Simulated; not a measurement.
# SnGe3Te4: results and run times by method

The system is a crystal of composition SnGe3Te4. A run at the r²SCAN level (8 atoms, 6×6×6 k mesh) took 88 s, on 4 threads of an Arm Neoverse V2, building on an earlier run. Every run below took under five minutes.

Cell: 8 atoms, space group R3m, edges of 6.217 Å, angles of 87.6°, 29.96 Å³ per atom. Single points, run with an electronic-structure code. Settings: a 6×6×6 k mesh; no spin polarisation. Hardware for each run: 4 threads of an Arm Neoverse V2.
- PBE (plane waves to 420 eV with PAW; also forces and stress): 14 s; gap 0.14 eV, pressure 0.0 GPa, largest force 0.006 eV/Å
- PBEsol (plane waves to 420 eV with PAW; also forces, stress, bands on a path, DOS, Bader charges, populations and fields on a grid): 1.7 min; gap 0.12 eV, pressure −2.5 GPa, largest force 0.044 eV/Å
- r²SCAN (plane waves to 500 eV with PAW; started from an earlier run; also bands on a path): 88 s; gap 0.19 eV

No ratio to PBE is drawn for r²SCAN, since the runs differ in settings.

The r²SCAN run was launched with `dft run input.yaml --threads 4 --pin off --max-ram 8192MiB --backend cpu --events-out ev --progress --plain --runs-dir out`.

Each time is the wall time of a single run on a shared host, where other jobs can slow it. The program was a development build of December 2026, and later builds may differ in speed. Gaps are read on the k mesh, which can miss the band edges. Results belong to these settings; their convergence is not shown here.
